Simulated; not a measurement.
# SnHSeO: results and run times by method

SnHSeO has 4 atoms, and is taken here with a charge of +1 and with spin multiplicity 1. A run at the CCSD(T)/def2-TZVPP level (143 basis functions) finished in 69 s, on 2 threads of an Intel Xeon at 2.5 GHz (Skylake/Cascade Lake). Every run below took under five minutes.

Neighbour distances: Sn–Se 2.50 Å, Sn–O 2.26 Å, Se–O 1.90 Å, O–H 0.97 Å. Single points, run with an electronic-structure code. Settings: core potential. Each run used 2 threads of an Intel Xeon at 2.5 GHz (Skylake/Cascade Lake).

| Method | Basis | Energy (hartree) | Correlation energy (hartree) | HOMO–LUMO gap (eV) | Wall time | Notes |
| --- | --- | --- | --- | --- | --- | --- |
| PBE0 | def2-TZVPD (162 functions) | −2691.11321 | – | 4.14 | 6.6 s | also forces |
| CCSD(T) | def2-TZVPP (143 functions) | −2689.26342 | −0.81931 | – | 69 s | 14 frozen orbitals |

No cost ratio is given, since the runs differ in settings.

Another geometry was used too. Neighbour distances: Sn–Se 2.51 Å, Sn–O 2.25 Å, Se–O 1.99 Å, O–H 0.97 Å. Single point, computed with an electronic-structure code. Settings: def2-SVP (77 functions); no search from other starts; core potential. r²SCAN-D4 took 5.5 s on 2 threads of an Intel Xeon at 2.5 GHz (Skylake/Cascade Lake). Result: energy −2691.10078 hartree.

The CCSD(T)/def2-TZVPP run was launched with `dft run input.yaml --threads 2 --pin off --max-ram 4350MiB --events-out events.jsonl --progress --plain --runs-dir runs`.

Each time is the wall time of a single run on a shared host, where other jobs can slow it. The program was a development build of December 2026, and later builds may differ in speed. Unless noted, its times include a search for a lower state from other starts. The results hold for the settings shown, and need not be converged.
